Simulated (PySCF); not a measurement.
C6H10O at 2 levels of theory: results, times and hardware

C6H10O (SMILES COC1CC12CC2) has 17 atoms, and is taken here as neutral and with spin multiplicity 1. An NMR calculation at the PBE0/pcSseg-1 level (169 basis functions) needed 18 s in PySCF, on 1 thread of an Arm Neoverse V1. Every run below took under a minute.

Neighbour distances: C–O 1.39 to 1.41 Å, C–C 1.48 to 1.52 Å, C–H 1.08 to 1.10 Å. NMR calculations, computed with PySCF 2.14.0 (with in-house routines). Settings: pcSseg-1 (169 functions); density fitting. Each run used 1 thread of an Arm Neoverse V1.

Method  Mean C shielding (ppm)  Mean H shielding (ppm)  HOMO–LUMO gap (eV)  Wall time
KT3     155.0                   29.84                   6.44                30 s
PBE0    157.8                   29.82                   8.72                18 s

At the same numerical settings on the same kind of machine, PBE0 took about 0.60 times as long as KT3. A ratio under one can come from fewer iterations or a quieter host.

Times are wall-clock times, each measured once on a shared host, where other jobs can slow it. The results hold for the settings shown, and need not be converged.
